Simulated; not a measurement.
# Timings for C2FNaO: HF and r²SCAN

C2FNaO has 5 atoms, and is taken here with a charge of −1 and with spin multiplicity 2. A run at the r²SCAN-D4/def2-SVPD level (104 basis functions) needed 3.3 s, on 2 threads of an Arm Neoverse V1. Every run below took under ten seconds.

Neighbour distances: C–F 1.39 Å, C–O 1.23 Å, C–C 1.23 Å. No bond of normal length joins C2FO and Na, which come within 3.02 Å. Single points, run with an electronic-structure code. Settings: unrestricted. Hardware for each run: 2 threads of an Arm Neoverse V1.
- r²SCAN-D4 (def2-SVPD, 104 functions; no search from other starts): 3.3 s; energy −413.12085 hartree
- HF (STO-3G, 29 functions): 0.40 s; energy −406.07308 hartree

No ratio is drawn from the two times, since the runs differ in settings. ⟨S²⟩ of the unrestricted determinant reaches 1.06, against 0.75 for a pure spin state.

The r²SCAN-D4/def2-SVPD run was launched with `dft run input.yaml --threads 2 --pin off --max-ram 4350MiB --events-out events.jsonl --progress --plain --runs-dir runs`.

Times are wall-clock times, each measured once on a host shared with other jobs, which makes it rough. The program was a development build of December 2026, and later builds may differ in speed. Unless noted, its times include a search for a lower state from other starts. Results belong to these settings; their convergence is not shown here.
